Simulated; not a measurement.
# Cs2KYI6 at 2 levels of theory: results, times and hardware

The system is a crystal of composition Cs2KYI6. A run at the r²SCAN level (10 atoms, 4×4×4 k mesh) took 27 s, on 2 threads of an Arm Neoverse V1.

Cell: 10 atoms, space group Fm-3m, edges of 8.967 Å, angles of 60°, 50.98 Å³ per atom. Single points with forces and stress, run with an electronic-structure code. Settings: a 4×4×4 k mesh; no spin polarisation. Hardware for each run: 2 threads of an Arm Neoverse V1.

| Method | Basis | Gap (eV) | Pressure (GPa) | Largest force (eV/Å) | Wall time | Notes |
| --- | --- | --- | --- | --- | --- | --- |
| PBE | PAW, 420 eV | 3.29 | 0.3 | 0.028 | 16 s | also bands on a path |
| r²SCAN | PAW, 500 eV | 3.72 | 0.0 | 0.000 | 27 s |  |

No cost ratio is given, since the runs differ in settings.

The r²SCAN run was launched with `dft run input.yaml --threads 2 --pin off --max-ram 3686MiB --backend cpu --events-out ev --progress --plain --runs-dir out`.

Times are wall-clock times, each measured once on a host shared with other jobs, which makes it rough. The program was a development build of December 2026, and later builds may differ in speed. Gaps are read on the k mesh, which can miss the band edges. Results belong to these settings; their convergence is not shown here.
